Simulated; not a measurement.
# How long does r²SCAN take for Au3InN2?

The system is a crystal of composition Au3InN2. A relaxation of cell and atoms at the r²SCAN+rVV10 level (6 atoms, 6×6×6 k mesh) took 2.4 min, on 2 threads of an Arm Neoverse V2. Every run below took under five minutes.

Starting cell: 6 atoms, space group Imm2, edges of 4.895 Å, angles of 107.6°, 106.6° and 114.3°, 14.96 Å³ per atom. Relaxation of cell and atoms, run with an electronic-structure code. Settings: plane waves to 500 eV with PAW; a 6×6×6 k mesh; no spin polarisation. r²SCAN+rVV10 took 2.4 min on 2 threads of an Arm Neoverse V2. Result: relaxed volume 15.18 Å³/atom, no gap.

Starting cell: 6 atoms, space group P1, edges of 4.897, 4.886 and 4.957 Å, angles of 108°, 107.4° and 113.4°, 15.13 Å³ per atom. Relaxation of cell and atoms, run with an electronic-structure code. Settings: plane waves to 420 eV with PAW; a 4×4×4 k mesh; no spin polarisation. PBEsol took 4.0 min on 2 threads of an Arm Neoverse V2. Result: relaxed volume 16.28 Å³/atom, no gap.

The r²SCAN+rVV10 run was launched with `dft run input.yaml --threads 2 --pin off --max-ram 2211MiB --backend cpu --events-out ev --progress --plain --runs-dir out`.

Each time is the wall time of a single run on a shared host, where other jobs can slow it. The times of the program are those of a development build of December 2026. The results hold for the settings shown, and need not be converged.
